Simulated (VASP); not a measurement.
# Timings for BeCdS4: PBE and r²SCAN

The system is a crystal of composition BeCdS4. A run at the r²SCAN level (6 atoms, 6×6×6 k mesh) finished in 14 min in VASP, with 1 MPI rank on an Intel Xeon.

Cell: 6 atoms, space group C2, edges of 5.201, 5.201 and 5.138 Å, angles of 108.2°, 108.2° and 89.1°, 20.82 Å³ per atom. Single points with forces and stress, run with VASP 6.6.1. Settings: a 6×6×6 k mesh; no spin polarisation.

| Method | Basis | Gap (eV) | Pressure (GPa) | Largest force (eV/Å) | Wall time | Hardware | Notes |
| --- | --- | --- | --- | --- | --- | --- | --- |
| PBE | PAW (Be, Cd, S), 520 eV | 1.27 | 0.0 | 0.103 | 2.2 min | 1 MPI rank, Intel Xeon 6975P-C (Granite Rapids) |  |
| r²SCAN | PAW (Be, Cd, S), 660 eV | 1.58 | −1.2 | 0.330 | 14 min | 1 MPI rank, Intel Xeon | also fields on a grid |

No cost ratio is given, since the runs differ in hardware and settings. The time of r²SCAN includes a first step with PBE, which took 4.5 min.

Each step of the r²SCAN run was launched with `mpirun -np 1 vasp_std > vasp.out`.

Each time is the wall time of a single run on a host shared with other jobs, which makes it rough. Gaps are read on the k mesh, which can miss the band edges. The results hold for the settings shown, and need not be converged.
